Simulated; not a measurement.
# What r²SCAN and CCSD(T) cost for C2H6BF

C2H6BF (SMILES CCBF) has 10 atoms, and is taken here as neutral and with spin multiplicity 1. A run at the CCSD(T)/def2-TZVP level (160 basis functions) needed 28 s, on 2 threads of an Arm Neoverse V2. Every run below took under a minute.

Neighbour distances include: B–F 1.33 Å, C–C 1.52 Å, B–C 1.56 Å, C–H 1.10 Å. Single points, computed with an electronic-structure code. Each one ran with 2 threads of an Arm Neoverse V2.

| Method | Basis | Energy (hartree) | Correlation energy (hartree) | HOMO–LUMO gap (eV) | Dipole (D) | Wall time | Notes |
| --- | --- | --- | --- | --- | --- | --- | --- |
| PBE0 | def2-TZVPD (205 functions) | −204.41789 | – | 7.96 | 1.31 | 3.6 s | also forces |
| CCSD(T) | def2-TZVP (160 functions) | −204.24052 | −0.74790 | – | – | 28 s | 4 frozen orbitals |

No ratio is drawn from the two times, since the runs differ in settings.

Another geometry was used too. Neighbour distances include: B–F 1.32 Å, C–C 1.53 Å, B–C 1.58 Å, C–H 1.09 Å. Single point, run with an electronic-structure code. Settings: def2-SVP (86 functions); no search from other starts. r²SCAN-D4 took 1.1 s on 2 threads of an Arm Neoverse V2. Result: energy −204.29887 hartree.

The CCSD(T)/def2-TZVP run was launched with `dft run input.yaml --threads 2 --pin off --max-ram 4350MiB --events-out events.jsonl --progress --plain --runs-dir runs`.

Each time is the wall time of a single run on a shared host, where other jobs can slow it. The times of the program are those of a development build of December 2026. Unless noted, its times include a search for a lower state from other starts. The results hold for the settings shown, and need not be converged.
